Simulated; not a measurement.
# Ga48N47HSe at 2 levels of theory: results, times and hardware

The system is a supercell of composition Ga48N47HSe. A run at the HSE06 level (97 atoms, 1×1×1 shifted k mesh) took 40 s, on one NVIDIA GB200 GPU and 8 threads of an Arm Neoverse V2.

Cell: 97 atoms, edges of 9.548, 11.025 and 10.371 Å, angles of 90°, 11.26 Å³ per atom. Single point with forces, populations and analysis of states, run with an electronic-structure code. Settings: plane waves to 420 eV with PAW; a 1×1×1 shifted k mesh; no spin polarisation; symmetry off. HSE06 took 40 s on one NVIDIA GB200 GPU and 8 threads of an Arm Neoverse V2. Result: gap 2.97 eV, largest force 0.096 eV/Å.

Starting cell: 97 atoms, edges of 9.548, 11.025 and 10.371 Å, angles of 90°, 11.26 Å³ per atom. Its atoms' positions may differ from those above. Relaxation of the atoms, computed with an electronic-structure code. Further output: populations. Settings: plane waves to 420 eV with PAW; a 1×1×1 shifted k mesh; no spin polarisation; symmetry off. PBEsol took 8.2 s on one NVIDIA GB200 GPU and 8 threads of an Arm Neoverse V2. Result: gap 1.76 eV.

The HSE06 run was launched with `dft run in.yaml --threads 8 --pin off --max-ram 118750MiB --runs-dir r --events-out ev --progress --plain --backend cuda --devices 0, --max-vram 170GiB`.

Times are wall-clock times, each measured once on a shared host, where other jobs can slow it. Other jobs may have used the GPU too. The times of the program are those of a development build of December 2026. Gaps lie between the cell's highest filled and lowest empty level on the k mesh. The results hold for the settings shown, and need not be converged.
